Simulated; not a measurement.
The cost of calculations on BSiHIF

BSiHIF (SMILES B=[Si](F)I) has 5 atoms, and is taken here as neutral and with spin multiplicity 1. A run at the r²SCAN-D4/def2-SVP level (77 basis functions) took 2.3 s, on 1 thread of an Arm Neoverse V2.

Neighbour distances: Si–I 2.48 Å, Si–F 1.61 Å, B–Si 1.82 Å, B–H 1.16 Å. Single points, computed with an electronic-structure code. Each one ran with 1 thread of an Arm Neoverse V2.

Method     Basis                    Energy (hartree)  Wall time  Notes
r²SCAN-D4  def2-SVP (77 functions)  −712.28676        2.3 s      no search from other starts; core potential
HF         STO-3G (47 functions)    −7259.17777       0.66 s

No cost ratio is given, since the runs differ in settings.

The r²SCAN-D4/def2-SVP run was launched with:
    dft run input.yaml --threads 1 --pin off --max-ram 2610MiB --events-out events.jsonl --progress --plain --runs-dir runs

Each time is the wall time of a single run on a shared host, where other jobs can slow it. The program was a development build of December 2026, and later builds may differ in speed. Unless noted, its times include a search for a lower state from other starts. The results hold for the settings shown, and need not be converged.
